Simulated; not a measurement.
# How long does r²SCAN take for C4H2F4O?

C4H2F4O (SMILES C=C(F)C(=O)C(F)(F)F) has 11 atoms, and is taken here as neutral and with spin multiplicity 1. A run at the r²SCAN-D4/def2-SVP level (136 basis functions) finished in 1.8 s, on 4 threads of an Arm Neoverse V1.

Neighbour distances: C–F 1.33 to 1.34 Å, C–O 1.20 Å, C–C 1.33 to 1.56 Å, C–H 1.07 to 1.08 Å. Single points, run with an electronic-structure code. Each one ran with 4 threads of an Arm Neoverse V1.
- r²SCAN-D4 (def2-SVP, 136 functions; no search from other starts): 1.8 s; energy −627.42223 hartree
- HF (STO-3G, 47 functions): 0.20 s; energy −616.71161 hartree

No cost ratio is given, since the runs differ in settings.

The r²SCAN-D4/def2-SVP run was launched with `dft run input.yaml --threads 4 --pin off --max-ram 7830MiB --events-out events.jsonl --progress --plain --runs-dir runs`.

Each time is the wall time of a single run on a host shared with other jobs, which makes it rough. The program was a development build of December 2026, and later builds may differ in speed. Unless noted, its times include a search for a lower state from other starts. Results belong to these settings; their convergence is not shown here.
